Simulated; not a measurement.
# The cost of calculations on GaAlSiH3Cl

GaAlSiH3Cl has 7 atoms, and is taken here as neutral and with spin multiplicity 1. A run at the r²SCAN-D4/def2-SVP level (101 basis functions) took 5.4 s, on 1 thread of an Intel Xeon at 2.5 GHz (Skylake/Cascade Lake).

Neighbour distances include: Ga–Si 2.70 Å, Ga–Al 3.02 Å, Al–Cl 2.02 Å, Al–Si 2.42 Å. No bond of normal length joins GaAlSiH2Cl and H, which come within 1.95 Å. Single points, computed with an electronic-structure code. Hardware for each run: 1 thread of an Intel Xeon at 2.5 GHz (Skylake/Cascade Lake).
- r²SCAN-D4 (def2-SVP, 101 functions; no search from other starts): 5.4 s; energy −2918.11703 hartree, HOMO–LUMO gap 1.26 eV
- HF (STO-3G, 48 functions): 4.2 s; energy −2881.68813 hartree

No cost ratio is given, since the runs differ in settings.

The r²SCAN-D4/def2-SVP run was launched with `dft run input.yaml --threads 1 --pin off --max-ram 2610MiB --events-out events.jsonl --progress --plain --runs-dir runs`.

Each time is the wall time of a single run on a shared host, where other jobs can slow it. The program was a development build of December 2026, and later builds may differ in speed. Unless noted, its times include a search for a lower state from other starts. The results hold for the settings shown, and need not be converged.
